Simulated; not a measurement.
# CH4AlI: results and run times by method

CH4AlI (SMILES C.[Al][I]) has 7 atoms, and is taken here as neutral and with spin multiplicity 1. A run at the RPA@PBE/def2-TZVPD level (175 basis functions) finished in 20 s, on 1 thread of an Intel Xeon at 2.5 GHz (Skylake/Cascade Lake). Every run below took under a minute.

Neighbour distances: Al–I 2.55 Å, C–H 1.08 Å. No bond of normal length joins CH4 and AlI, which come within 3.70 Å. Single points, computed with an electronic-structure code. Settings: def2-TZVPD (175 functions); core potential. Each run used 1 thread of an Intel Xeon at 2.5 GHz (Skylake/Cascade Lake).

| Method | Energy (hartree) | Correlation energy (hartree) | Wall time | Notes |
| --- | --- | --- | --- | --- |
| B97M-V | −580.63922 | – | 27 s |  |
| HF | −578.85095 | – | 7.8 s |  |
| HSE06-D3(BJ) | −580.55428 | – | 11 s |  |
| r²SCANh | −580.75830 | – | 16 s |  |
| ωB97M-V | −580.65184 | – | 31 s |  |
| RPA@PBE | −579.88470 | −1.06327 | 20 s | 10 frozen orbitals |

With matching settings and hardware, RPA@PBE took about 1.8 times as long as HSE06-D3(BJ).

The RPA@PBE run was launched with `dft run job.yaml --threads 1 --pin off --max-ram 2610MiB --events-out events.jsonl --progress --plain --runs-dir runs`.

Each time is the wall time of a single run on a host shared with other jobs, which makes it rough. The program was a development build of December 2026, and later builds may differ in speed. Unless noted, its times include a search for a lower state from other starts. Results belong to these settings; their convergence is not shown here.
